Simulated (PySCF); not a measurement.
# C7H11NO3: results and run times by method

C7H11NO3 (SMILES COC1C=CC(=O)N1CCO) has 22 atoms, and is taken here as neutral and with spin multiplicity 1. An NMR calculation at the B3LYP/pcSseg-1 level (242 basis functions) took 2.2 min in PySCF, on 1 thread of an Intel Xeon Platinum 8375C (Ice Lake). Every run below took under five minutes.

Neighbour distances include: C–O 1.21 to 1.42 Å, C–N 1.37 to 1.44 Å, C–C 1.33 to 1.54 Å, O–H 0.97 Å. NMR calculations, computed with PySCF 2.14.0 (with in-house routines). Settings: pcSseg-1 (242 functions); density fitting. Each one ran with 1 thread of an Intel Xeon Platinum 8375C (Ice Lake).
- PBE: 4.1 min; mean C shielding 78.0 ppm, mean H shielding 27.32 ppm, HOMO–LUMO gap 3.17 eV
- B3LYP: 2.2 min; mean C shielding 76.4 ppm, mean H shielding 27.55 ppm, HOMO–LUMO gap 5.15 eV
- PBE0: 1.8 min; mean C shielding 82.5 ppm, mean H shielding 27.43 ppm, HOMO–LUMO gap 5.59 eV

No ratio to PBE is drawn for B3LYP or PBE0, because of possibly different loads on the hosts. A busy host probably lengthened the runs of PBE, B3LYP and PBE0.

Times are wall-clock times, each measured once on a shared host, where other jobs can slow it. The results hold for the settings shown, and need not be converged.
